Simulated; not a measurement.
# What r²SCAN and CCSD(T) cost for C2H8BrNSi

C2H8BrNSi (SMILES C[SiH](Br)CN) has 13 atoms, and is taken here as neutral and with spin multiplicity 1. A run at the CCSD(T)/def2-SVP level (132 basis functions) finished in 9.9 s, on 2 threads of an Intel Xeon 6975P-C (Granite Rapids).

Neighbour distances include: Si–Br 2.25 Å, Si–C 1.87 to 1.89 Å, C–N 1.46 Å, Si–H 1.49 Å. Single points, run with an electronic-structure code. Each one ran with 2 threads of an Intel Xeon 6975P-C (Granite Rapids).

| Method | Basis | Energy (hartree) | Correlation energy (hartree) | Wall time | Notes |
| --- | --- | --- | --- | --- | --- |
| MP2 | def2-TZVPP (295 functions) | −2997.28479 | −0.96879 | 6.9 s | 17 frozen orbitals |
| CCSD(T) | def2-SVP (132 functions) | −2996.60734 | −0.86546 | 9.9 s | 17 frozen orbitals |

No cost ratio is given, since the runs differ in settings.

Another geometry was used too. Neighbour distances include: Si–Br 2.24 Å, Si–C 1.89 to 1.91 Å, C–N 1.46 Å, Si–H 1.46 Å. Single point, run with an electronic-structure code. Settings: def2-SVP (132 functions); no search from other starts. r²SCAN-D4 took 1.4 s on 2 threads of an Intel Xeon 6975P-C (Granite Rapids). Result: energy −2998.86217 hartree, HOMO–LUMO gap 5.33 eV.

The CCSD(T)/def2-SVP run was launched with `dft run input.yaml --threads 2 --pin off --max-ram 5220MiB --events-out events.jsonl --progress --plain --runs-dir runs`.

Each time is the wall time of a single run on a host shared with other jobs, which makes it rough. The program was a development build of December 2026, and later builds may differ in speed. Unless noted, its times include a search for a lower state from other starts. Results belong to these settings; their convergence is not shown here.
